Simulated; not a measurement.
# How long does CCSD(T) take for C7H10?

C7H10 has 17 atoms, and is taken here with a charge of +1 and with spin multiplicity 2. A run at the CCSD(T)/def2-TZVPP level (357 basis functions) needed 95 s, on one NVIDIA H100 GPU and 2 threads of an AMD EPYC 7R13 (Zen 3). Every run below took under five minutes.

Neighbour distances: C–C 1.33 to 1.55 Å, C–H 1.08 to 1.09 Å. Single points, run with an electronic-structure code. Settings: unrestricted. Each run used one NVIDIA H100 GPU and 2 threads of an AMD EPYC 7R13 (Zen 3).

| Method | Basis | Energy (hartree) | Correlation energy (hartree) | Wall time | Notes |
| --- | --- | --- | --- | --- | --- |
| PBE-D4 | def2-TZVPP (357 functions) | −272.14577 | – | 8.0 s |  |
| r²SCAN-D4 | def2-TZVPP (357 functions) | −272.34412 | – | 8.5 s |  |
| B3LYP-D4 | def2-TZVPP (357 functions) | −272.52991 | – | 8.0 s |  |
| PBE0-D4 | def2-TZVPP (357 functions) | −272.18743 | – | 6.0 s |  |
| ωB97M-V | def2-TZVPP (357 functions) | −272.37291 | – | 10 s |  |
| B2PLYP | def2-TZVPP (357 functions) | −272.24366 | – | 5.5 s | 7 frozen orbitals |
| MP2 | def2-QZVPP (699 functions) | −271.86327 | −1.17340 | 6.5 s | 7 frozen orbitals |
| CCSD(T) | def2-TZVPP (357 functions) | −271.89371 | −1.21559 | 95 s | 7 frozen orbitals |

No ratio to PBE-D4/def2-TZVPP is drawn for the higher levels, because of different settings or searches for a lower state.

The CCSD(T)/def2-TZVPP run was launched with `dft run in.yaml --threads 2 --pin off --events-out ev --progress --plain --max-ram 22528MiB --backend cuda --devices 0, --max-vram 18GiB`.

Each time is the wall time of a single run on a host shared with other jobs, which makes it rough. Other jobs may have used the GPU too. The program was a development build of December 2026, and later builds may differ in speed. Unless noted, its times include a search for a lower state from other starts. Results belong to these settings; their convergence is not shown here.
